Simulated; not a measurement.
# The cost of calculations on GaBi

The system is a periodic cell of composition GaBi. A run at the HSE06+SOC level (64 atoms, 1×1×1 k mesh) needed 16 min, on one NVIDIA GB300 GPU and 8 threads of an Arm Neoverse V2.

Cell: 64 atoms, edges of 12.683 Å, angles of 90°, 31.88 Å³ per atom. Single point with forces, populations and analysis of states, run with an electronic-structure code. Settings: plane waves to 420 eV with PAW; a 1×1×1 k mesh; noncollinear spin. HSE06+SOC took 16 min on one NVIDIA GB300 GPU and 8 threads of an Arm Neoverse V2. Result: largest force 0.019 eV/Å.

At one k point in this cell, the results of HSE06+SOC may be off.

Starting cell: 64 atoms, space group F-43m, edges of 12.675 Å, angles of 90°, 31.82 Å³ per atom. Relaxation of the atoms and part of the cell, computed with an electronic-structure code. Further output: populations. Settings: plane waves to 420 eV with PAW; a 1×1×1 shifted k mesh; no spin polarisation; symmetry off. PBEsol took 10 s on one NVIDIA GB300 GPU and 8 threads of an Arm Neoverse V2. Result: relaxed volume 31.88 Å³/atom, no gap.

Times are wall-clock times, each measured once on a shared host, where other jobs can slow it. Other jobs may have used the GPU too. The times of the program are those of a development build of December 2026. With spin, its times can include a search for a lower state. The 1×1×1 mesh is coarse, and a denser one would cost more. The results hold for the settings shown, and need not be converged.
